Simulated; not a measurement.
# How long does CCSD(T) take for CH5B2FO?

CH5B2FO (SMILES BCB(O)F) has 10 atoms, and is taken here as neutral and with spin multiplicity 1. A run at the CCSD(T)/def2-TZVPP level (225 basis functions) finished in 84 s, on 2 threads of an Intel Xeon Platinum 8581C (Emerald Rapids). Every run below took under five minutes.

Neighbour distances include: B–F 1.33 Å, B–O 1.35 Å, B–C 1.54 to 1.58 Å, O–H 0.96 Å. Single points, run with an electronic-structure code. Each run used 2 threads of an Intel Xeon Platinum 8581C (Emerald Rapids).

| Method | Basis | Energy (hartree) | Correlation energy (hartree) | HOMO–LUMO gap (eV) | Dipole (D) | Wall time | Notes |
| --- | --- | --- | --- | --- | --- | --- | --- |
| LDA | def2-TZVPP (225 functions) | −263.96795 | – | 4.92 | – | 1.0 s |  |
| revPBE-D4 | def2-TZVPP (225 functions) | −266.02620 | – | 5.28 | – | 1.5 s |  |
| B97M-V | def2-TZVPP (225 functions) | −266.06608 | – | 5.88 | – | 6.0 s |  |
| r²SCAN-D4 | def2-TZVPP (225 functions) | −265.96307 | – | 5.88 | 2.34 | 3.2 s | also forces |
| HSE06-D4 | def2-TZVPP (225 functions) | −265.79117 | – | 6.82 | – | 2.5 s |  |
| PBE0-D4 | def2-TZVPP (225 functions) | −265.80516 | – | 7.61 | – | 2.1 s |  |
| r²SCAN0-D4 | def2-TZVPP (225 functions) | −265.93558 | – | 8.04 | – | 3.1 s |  |
| B2PLYP | def2-TZVPP (225 functions) | −265.91040 | – | – | – | 4.4 s | 5 frozen orbitals |
| MP2 | def2-QZVPP (435 functions) | −265.61518 | −0.92350 | – | – | 19 s | 5 frozen orbitals |
| RPA@PBE | def2-TZVPP (225 functions) | −266.00533 | −1.37830 | – | – | 4.0 s | 5 frozen orbitals |
| CCSD(T) | def2-TZVPP (225 functions) | −265.59765 | −0.91833 | – | – | 84 s | 5 frozen orbitals |

On like hardware and at like settings, B2PLYP/def2-TZVPP took about 4.4 times as long as LDA/def2-TZVPP, RPA@PBE/def2-TZVPP about 4.0 times and CCSD(T)/def2-TZVPP about 84 times. No ratio to LDA/def2-TZVPP is drawn for r²SCAN-D4/def2-TZVPP or MP2/def2-QZVPP, since the runs differ in settings.

The CCSD(T)/def2-TZVPP run was launched with `dft run in.yaml --threads 2 --pin off --events-out ev --progress --plain --max-ram 4352MiB`.

Times are wall-clock times, each measured once on a shared host, where other jobs can slow it. The times of the program are those of a development build of December 2026. Unless noted, its times include a search for a lower state from other starts. Results belong to these settings; their convergence is not shown here.
